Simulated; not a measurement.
# The cost of calculations on BSiNH6

BSiNH6 has 9 atoms, and is taken here with a charge of +1 and with spin multiplicity 2. A run at the MP2/def2-QZVPP level (364 basis functions) finished in 36 s, on 2 threads of an Arm Neoverse V1.

Neighbour distances include: Si–N 1.72 Å, B–Si 2.00 Å, Si–H 1.49 to 1.51 Å, N–H 1.01 Å. Single points, run with an electronic-structure code. Settings: unrestricted. Each run used 2 threads of an Arm Neoverse V1.

| Method | Basis | Energy (hartree) | Correlation energy (hartree) | Wall time | Notes |
| --- | --- | --- | --- | --- | --- |
| PBE-D4 | def2-TZVPP (188 functions) | −372.11317 | – | 4.2 s |  |
| r²SCAN-D4 | def2-TZVPP (188 functions) | −372.30144 | – | 9.5 s |  |
| B3LYP-D4 | def2-TZVPP (188 functions) | −372.41684 | – | 6.0 s |  |
| PBE0-D4 | def2-TZVPP (188 functions) | −372.14964 | – | 5.5 s |  |
| ωB97M-V | def2-TZVPP (188 functions) | −372.29520 | – | 19 s |  |
| B2PLYP | def2-TZVPP (188 functions) | −372.17308 | – | 11 s | 7 frozen orbitals |
| MP2 | def2-TZVPP (188 functions) | −371.66691 | −0.38756 | 5.5 s | 7 frozen orbitals |
| MP2 | def2-QZVPP (364 functions) | −371.70811 | −0.41564 | 36 s | 7 frozen orbitals |

No ratio to PBE-D4/def2-TZVPP is drawn for the higher levels, because of different settings or searches for a lower state.

The MP2/def2-QZVPP run was launched with `dft run in.yaml --threads 2 --pin off --events-out ev --progress --plain --max-ram 4352MiB`.

Times are wall-clock times, each measured once on a host shared with other jobs, which makes it rough. The times of the program are those of a development build of December 2026. Unless noted, its times include a search for a lower state from other starts. Results belong to these settings; their convergence is not shown here.
